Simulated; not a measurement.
# MgAl15N16H at 4 levels of theory: results, times and hardware

The system is a supercell of composition MgAl15N16H. A run at the HSE06 level (33 atoms, 1×1×1 shifted k mesh) finished in 12 s, on 8 threads of an Arm Neoverse V2, building on an earlier run. Every run below took under a minute.

Cell: 33 atoms, edges of 6.260, 6.260 and 10.035 Å, angles of 90°, 90° and 120°, 10.32 Å³ per atom. Single points with forces, computed with an electronic-structure code. Settings: a 1×1×1 shifted k mesh; no spin polarisation. Each run used 8 threads of an Arm Neoverse V2.

| Method | Basis | Gap (eV) | Largest force (eV/Å) | Wall time | Notes |
| --- | --- | --- | --- | --- | --- |
| LDA | PAW (an earlier set), 420 eV | 5.32 | 0.256 | 1.7 s |  |
| PBE | PAW (an earlier set), 550 eV | 5.45 | 0.013 | 2.3 s |  |
| r²SCAN | PAW (an earlier set), 500 eV | 6.07 | 0.417 | 3.0 s |  |
| HSE06 | PAW (an earlier set), 420 eV | 6.82 | 0.402 | 12 s | started from an earlier run; also populations and analysis of states |

No ratio to PBE is drawn for r²SCAN or HSE06, since the runs differ in settings. The gap is 1.50 eV wider with HSE06 than with LDA.

The HSE06 run was launched with `dft run input.yaml --threads 8 --pin off --max-ram 19783MiB --backend cpu --events-out ev --progress --plain --runs-dir out`.

Times are wall-clock times, each measured once on a shared host, where other jobs can slow it. The times of the program are those of a development build of December 2026. Gaps lie between the cell's highest filled and lowest empty level on the k mesh. The 1×1×1 mesh is coarse, and a denser one would cost more. The results hold for the settings shown, and need not be converged.
